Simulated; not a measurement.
# What PBE0 and CCSD(T) cost for C2H3Au

C2H3Au has 6 atoms, and is taken here as neutral and with spin multiplicity 1. A run at the CCSD(T)/def2-TZVPP level (160 basis functions) needed 40 s, on 1 thread of an Arm Neoverse V1.

Neighbour distances: Au–C 2.25 Å, C–C 1.23 Å, Au–H 1.59 Å, C–H 1.08 Å. Single points, run with an electronic-structure code. Settings: core potential. Each run used 1 thread of an Arm Neoverse V1.

| Method | Basis | Energy (hartree) | Correlation energy (hartree) | HOMO–LUMO gap (eV) | Dipole (D) | Wall time | Notes |
| --- | --- | --- | --- | --- | --- | --- | --- |
| PBE0 | def2-TZVPD (144 functions) | −213.60621 | – | 5.76 | 3.83 | 6.0 s | also forces |
| CCSD(T) | def2-TZVPP (160 functions) | −213.19600 | −0.97859 | – | – | 40 s | 2 frozen orbitals |

No cost ratio is given, since the runs differ in settings.

The CCSD(T)/def2-TZVPP run was launched with `dft run input.yaml --threads 1 --pin off --max-ram 2610MiB --events-out events.jsonl --progress --plain --runs-dir runs`.

Each time is the wall time of a single run on a host shared with other jobs, which makes it rough. The program was a development build of December 2026, and later builds may differ in speed. Unless noted, its times include a search for a lower state from other starts. The results hold for the settings shown, and need not be converged.
